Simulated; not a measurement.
# How long does HSE06 take for W2TeSe3?

The system is a crystal of composition W2TeSe3. A run at the HSE06 level (6 atoms, 6×6×2 k mesh) needed 2.8 min, on 4 threads of an Arm Neoverse V1. Every run below took under five minutes.

Cell: 6 atoms, space group P3m1, edges of 3.356, 3.356 and 13.417 Å, angles of 90°, 90° and 120°, 21.81 Å³ per atom. Single points with forces and stress, run with an electronic-structure code. Settings: no spin polarisation.

| Method | Basis | k mesh | Gap (eV) | Pressure (GPa) | Largest force (eV/Å) | Wall time | Hardware | Notes |
| --- | --- | --- | --- | --- | --- | --- | --- | --- |
| PBE | PAW, 420 eV | 6×6×2 | 0.90 | 3.1 | 0.297 | 6.3 s | 4 threads, Intel Xeon at 2.5 GHz (Skylake/Cascade Lake) | also fields on a grid |
| r²SCAN | PAW, 500 eV | 12×12×2 | 0.96 | 1.3 | 0.039 | 20 s | 4 threads, Arm Neoverse V1 | also bands on a path |
| HSE06 | PAW, 420 eV | 6×6×2 | 1.30 | −0.9 | 0.264 | 2.8 min | 4 threads, Arm Neoverse V1 | also bands on a path and fields on a grid |
| PBE0 | PAW, 420 eV | 6×6×2 | 1.93 | −0.9 | 0.263 | 3.0 min | 4 threads, Arm Neoverse V1 | also bands on a path |

No ratio to PBE is drawn for r²SCAN, HSE06 or PBE0, since the runs differ in hardware and settings. The gap is 0.40 eV wider with HSE06 than with PBE.

Starting cell: 6 atoms, space group P3m1, edges of 3.332, 3.332 and 13.032 Å, angles of 90°, 90° and 120°, 20.88 Å³ per atom. Relaxations of cell and atoms, run with an electronic-structure code. Settings: a 12×12×2 k mesh; no spin polarisation. Each run used 4 threads of an Arm Neoverse V1.

| Method | Basis | Relaxed volume (Å³/atom) | Gap (eV) | Wall time |
| --- | --- | --- | --- | --- |
| PBE-D4 | PAW, 420 eV | 20.95 | 0.82 | 43 s |
| r²SCAN+rVV10 | PAW, 500 eV | 21.81 | 0.96 | 3.0 min |

No cost ratio is given, since the runs differ in settings.

The HSE06 run was launched with `dft run input.yaml --threads 4 --pin off --max-ram 4608MiB --backend cpu --events-out ev --progress --plain --runs-dir out`.

Each time is the wall time of a single run on a host shared with other jobs, which makes it rough. The times of the program are those of a development build of December 2026. Gaps are read on the k mesh, which can miss the band edges. Results belong to these settings; their convergence is not shown here.
